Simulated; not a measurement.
AlSiN2H9: results and run times by method

AlSiN2H9 has 13 atoms, and is taken here as neutral and with spin multiplicity 1. A run at the CCSD(T)/def2-TZVPP level (272 basis functions) needed 4.1 min, on 4 threads of an AMD EPYC. Every run below took under five minutes.

Neighbour distances include: Al–Si 2.67 Å, Al–N 1.77 Å, Si–H 1.49 to 1.50 Å, Al–H 1.68 to 1.73 Å. The geometry comes from a search for a transition state. Single points, run with an electronic-structure code. Hardware for each run: 4 threads of an AMD EPYC.

Method     Basis                       Energy (hartree)  Correlation energy (hartree)  HOMO–LUMO gap (eV)  Wall time  Notes
LDA        def2-TZVPP (272 functions)  −643.72137        –                             –                   3.1 s
PBE-D4     def2-TZVPP (272 functions)  −646.47425        –                             –                   4.8 s
B97M-V     def2-TZVPP (272 functions)  −646.75206        –                             –                   14 s
r²SCAN-D4  def2-TZVPP (272 functions)  −646.78624        –                             –                   8.1 s
HF         STO-3G (37 functions)       −637.21621        –                             –                   0.35 s
B3LYP-D4   def2-TZVPP (272 functions)  −646.96881        –                             –                   6.0 s
PBE0-D4    def2-TZVPP (272 functions)  −646.53361        –                             5.64                7.0 s
ωB97M-V    def2-TZVPP (272 functions)  −646.78856        –                             –                   16 s
B2PLYP     def2-TZVPP (272 functions)  −646.56157        –                             –                   13 s       12 frozen orbitals
MP2        def2-QZVPP (524 functions)  −645.78457        −0.73603                      –                   49 s       12 frozen orbitals
RPA@PBE    def2-TZVPP (272 functions)  −646.16752        −1.19538                      –                   12 s       12 frozen orbitals
CCSD(T)    def2-TZVPP (272 functions)  −645.79278        −0.76713                      –                   4.1 min    12 frozen orbitals

On like hardware and at like settings, B2PLYP/def2-TZVPP took about 2.6 times as long as PBE-D4/def2-TZVPP, RPA@PBE/def2-TZVPP about 2.5 times and CCSD(T)/def2-TZVPP about 51 times. No ratio to PBE-D4/def2-TZVPP is drawn for MP2/def2-QZVPP, since the runs differ in settings.

The CCSD(T)/def2-TZVPP run was launched with:
    dft run in.yaml --threads 4 --pin off --events-out ev --progress --plain --max-ram 9574MiB

Each time is the wall time of a single run on a shared host, where other jobs can slow it. The program was a development build of December 2026, and later builds may differ in speed. Unless noted, its times include a search for a lower state from other starts. Results belong to these settings; their convergence is not shown here.
